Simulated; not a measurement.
# How long does CCSD(T) take for Ca2O3?

Ca2O3 has 5 atoms, and is taken here as neutral and with spin multiplicity 1. A run at the CCSD(T)/def2-TZVPP level (165 basis functions) finished in 93 s, on 4 threads of an Arm Neoverse V2, building on an earlier run. Every run below took under five minutes.

Neighbour distances: Ca–Ca 4.11 Å, Ca–O 1.91 to 2.32 Å, O–O 1.54 Å. Single points, computed with an electronic-structure code. Settings: no search from other starts; started from an earlier run. Hardware for each run: 4 threads of an Arm Neoverse V2.

| Method | Basis | Energy (hartree) | Correlation energy (hartree) | HOMO–LUMO gap (eV) | Dipole (D) | Wall time | Notes |
| --- | --- | --- | --- | --- | --- | --- | --- |
| PBE-D4 | def2-TZVP (165 functions) | −1580.27311 | – | 0.11 | 13.08 | 1.8 s | also forces |
| r²SCAN-D4 | def2-TZVP (165 functions) | −1580.74487 | – | 0.16 | – | 3.2 s |  |
| PBE0-D4 | def2-TZVP (165 functions) | −1580.30688 | – | 0.71 | – | 2.2 s |  |
| ωB97M-V | def2-TZVP (165 functions) | −1580.76871 | – | 2.40 | – | 7.5 s |  |
| PBE-QIDH | def2-TZVP (165 functions) | −1580.04994 | – | – | – | 4.8 s | 13 frozen orbitals |
| MP2 | def2-TZVP (165 functions) | −1579.24305 | −1.16990 | – | – | 2.4 s | 13 frozen orbitals |
| CCSD(T) | def2-TZVPP (165 functions) | −1579.29226 | −1.21910 | – | – | 93 s | 13 frozen orbitals |

No ratio to PBE-D4/def2-TZVP is drawn for the higher levels, since the runs differ in settings.

The CCSD(T)/def2-TZVPP run was launched with `dft run in.yaml --threads 4 --pin off --events-out ev --progress --plain --max-ram 4787MiB`.

Each time is the wall time of a single run on a host shared with other jobs, which makes it rough. The times of the program are those of a development build of December 2026. The results hold for the settings shown, and need not be converged.
